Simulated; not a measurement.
# What PBEsol and HSE06 cost for Zn48O48F

The system is a supercell of composition Zn48O48F. A run at the HSE06 level (97 atoms, 1×1×1 shifted k mesh) needed 2.5 min, on one NVIDIA GB300 GPU and 8 threads of an Arm Neoverse V2.

Cell: 97 atoms, edges of 9.690, 11.189 and 10.429 Å, angles of 90°, 11.66 Å³ per atom. Single point with forces, populations and analysis of states, computed with an electronic-structure code. Settings: plane waves to 420 eV with PAW; a 1×1×1 shifted k mesh; spin-polarised; symmetry off. HSE06 took 2.5 min on one NVIDIA GB300 GPU and 8 threads of an Arm Neoverse V2. Result: gap 0.31 eV, largest force 0.102 eV/Å, net moment 1.00 μB.

At one k point in this cell, the results of HSE06 may be off.

Starting cell: 97 atoms, edges of 9.690, 11.189 and 10.429 Å, angles of 90°, 11.66 Å³ per atom. Its atoms' positions may differ from those above. Relaxation of the atoms, run with an electronic-structure code. Further output: populations. Settings: plane waves to 420 eV with PAW; a 1×1×1 shifted k mesh; spin-polarised; symmetry off. PBEsol took 17 s on one NVIDIA GB300 GPU and 8 threads of an Arm Neoverse V2. Result: gap 0.03 eV, net moment 0.56 μB.

The HSE06 run was launched with `dft run in.yaml --threads 8 --pin off --max-ram 118750MiB --runs-dir r --events-out ev --progress --plain --backend cuda --devices 0,`.

Times are wall-clock times, each measured once on a host shared with other jobs, which makes it rough. Other jobs may have used the GPU too. The program was a development build of December 2026, and later builds may differ in speed. With spin, its times can include a search for a lower state. Gaps lie between the cell's highest filled and lowest empty level on the k mesh. Results belong to these settings; their convergence is not shown here.
